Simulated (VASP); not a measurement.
# How long does r²SCAN take for NbC?

The system is a crystal of composition NbC. A run at the r²SCAN-D3(BJ) level (4 atoms, 6×6×4 k mesh) finished in 51 s in VASP, with 1 MPI rank on an Intel Xeon Platinum 8375C (Ice Lake).

Cell: 4 atoms, space group P6_3/mmc, edges of 3.136, 3.136 and 5.366 Å, angles of 90°, 90° and 120°, 11.43 Å³ per atom. Single points with forces and stress, run with VASP 6.6.1. Settings: plane waves to 520 eV with PAW (C, Nb_sv); no spin polarisation.

| Method | k mesh | Gap (eV) | Pressure (GPa) | Wall time | Hardware |
| --- | --- | --- | --- | --- | --- |
| LDA | 10×10×6 | none | −16.0 | 37 s | 1 MPI rank, Intel Xeon Platinum 8559C (Emerald Rapids) |
| PBE | 9×9×4 | none | −4.8 | 24 s | 1 MPI rank, Intel Xeon Platinum 8375C (Ice Lake) |
| r²SCAN-D3(BJ) | 6×6×4 | none | −8.6 | 51 s | 1 MPI rank, Intel Xeon Platinum 8375C (Ice Lake) |

No ratio to PBE is drawn for r²SCAN-D3(BJ), since the runs differ in settings. The time of r²SCAN-D3(BJ) includes a first step with PBE, which took 12 s.

Each step of the r²SCAN-D3(BJ) run was launched with `mpirun -np 1 vasp_std > vasp.out`.

Each time is the wall time of a single run on a shared host, where other jobs can slow it. Results belong to these settings; their convergence is not shown here.
